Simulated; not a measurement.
# Timings for AlSi2NH4: HF and r²SCAN

AlSi2NH4 has 8 atoms, and is taken here as neutral and with spin multiplicity 1. A run at the r²SCAN-D4/def2-SVP level (88 basis functions) needed 1.6 s, on 1 thread of an Intel Xeon 6975P-C (Granite Rapids). Every run below took under ten seconds.

Neighbour distances: Al–Si 2.47 to 2.52 Å, Si–N 1.68 Å, Si–H 1.49 Å, Al–H 1.63 Å. No bond of normal length joins AlSi2NH2, H and H, which come within 0.83 Å. Single points, computed with an electronic-structure code. Hardware for each run: 1 thread of an Intel Xeon 6975P-C (Granite Rapids).

| Method | Basis | Energy (hartree) | HOMO–LUMO gap (eV) | Wall time | Notes |
| --- | --- | --- | --- | --- | --- |
| r²SCAN-D4 | def2-SVP (88 functions) | −878.02495 | 1.22 | 1.6 s | no search from other starts |
| HF | STO-3G (36 functions) | −866.05773 | – | 0.18 s |  |

No ratio is drawn from the two times, since the runs differ in settings.

The r²SCAN-D4/def2-SVP run was launched with `dft run input.yaml --threads 1 --pin off --max-ram 2610MiB --events-out events.jsonl --progress --plain --runs-dir runs`.

Times are wall-clock times, each measured once on a shared host, where other jobs can slow it. The times of the program are those of a development build of December 2026. Unless noted, its times include a search for a lower state from other starts. The results hold for the settings shown, and need not be converged.
